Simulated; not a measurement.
# In7Sb7H20 at 3 levels of theory: results, times and hardware

In7Sb7H20 has 34 atoms, and is taken here with a charge of +1 and with spin multiplicity 2. A run at the PBE-QIDH/def2-SVP level (464 basis functions) finished in 34 s, on one NVIDIA H100 GPU and 2 threads of an AMD EPYC 7R13 (Zen 3), building on an earlier run. Every run below took under a minute.

Neighbour distances: In–Sb 2.83 to 2.96 Å, Sb–H 1.72 Å, In–H 1.73 to 1.74 Å. Single points, computed with an electronic-structure code. Settings: def2-SVP (464 functions); unrestricted; no search from other starts; density fitting; core potential. Each run used one NVIDIA H100 GPU and 2 threads of an AMD EPYC 7R13 (Zen 3).

| Method | Energy (hartree) | Wall time | Notes |
| --- | --- | --- | --- |
| PBE-D4 | −3024.59807 | 14 s | started from an earlier run |
| PBE0-D4 | −3024.70241 | 25 s |  |
| PBE-QIDH | −3020.70477 | 34 s | 56 frozen orbitals; started from an earlier run |

No ratio to PBE-D4 is drawn for PBE0-D4 or PBE-QIDH, because of different settings or a start from an earlier run.

The PBE-QIDH run was launched with `dft run in.yaml --threads 2 --pin off --events-out ev --progress --plain --max-ram 32768MiB --backend cuda --devices 0, --max-vram 18GiB`.

Each time is the wall time of a single run on a shared host, where other jobs can slow it. Other jobs may have used the GPU too. The program was a development build of December 2026, and later builds may differ in speed. Results belong to these settings; their convergence is not shown here.
